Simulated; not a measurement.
# C4H10ClIn: results and run times by method

C4H10ClIn has 16 atoms, and is taken here as neutral and with spin multiplicity 1. A run at the CCSD(T)/def2-TZVPP level (356 basis functions) needed 11 s, on one NVIDIA H100 GPU and 2 threads of an AMD EPYC 7R13 (Zen 3).

Neighbour distances include: In–Cl 3.02 Å, In–C 2.18 Å, C–Cl 1.82 Å, C–C 1.51 to 1.53 Å. Single points, run with an electronic-structure code. Settings: core potential. Each run used one NVIDIA H100 GPU and 2 threads of an AMD EPYC 7R13 (Zen 3).

| Method | Basis | Energy (hartree) | Correlation energy (hartree) | HOMO–LUMO gap (eV) | Dipole (D) | Wall time | Notes |
| --- | --- | --- | --- | --- | --- | --- | --- |
| BLYP-D4 | def2-TZVPP (356 functions) | −808.69965 | – | 3.64 | – | 1.7 s |  |
| revPBE-D4 | def2-TZVPP (356 functions) | −808.77692 | – | 3.79 | – | 1.6 s |  |
| B97M-V | def2-TZVPP (356 functions) | −808.71520 | – | 4.01 | – | 2.9 s |  |
| r²SCAN-D4 | def2-TZVPP (356 functions) | −808.76534 | – | 4.18 | 2.55 | 2.5 s | also forces |
| HSE06-D4 | def2-TZVPP (356 functions) | −808.46434 | – | 4.83 | – | 2.6 s |  |
| PBE0-D4 | def2-TZVPP (356 functions) | −808.48469 | – | 5.58 | – | 2.5 s |  |
| r²SCAN0-D4 | def2-TZVPP (356 functions) | −808.71718 | – | 5.89 | – | 2.5 s |  |
| B2PLYP | def2-TZVPP (356 functions) | −808.31825 | – | – | – | 2.9 s | 13 frozen orbitals |
| MP2 | def2-QZVPP (680 functions) | −807.50210 | −1.44393 | – | – | 5.0 s | 13 frozen orbitals |
| RPA@PBE | def2-TZVPP (356 functions) | −807.89753 | −1.93582 | – | – | 4.3 s | 13 frozen orbitals |
| CCSD(T) | def2-TZVPP (356 functions) | −807.33619 | −1.29954 | – | – | 11 s | 13 frozen orbitals |

No ratio to BLYP-D4/def2-TZVPP is drawn for the higher levels, because of different settings or a GPU on a shared host.

The CCSD(T)/def2-TZVPP run was launched with `dft run in.yaml --threads 2 --pin off --events-out ev --progress --plain --max-ram 20480MiB --backend cuda --devices 0, --max-vram 18GiB`.

Each time is the wall time of a single run on a host shared with other jobs, which makes it rough. Other jobs may have used the GPU too. The program was a development build of December 2026, and later builds may differ in speed. Unless noted, its times include a search for a lower state from other starts. The results hold for the settings shown, and need not be converged.
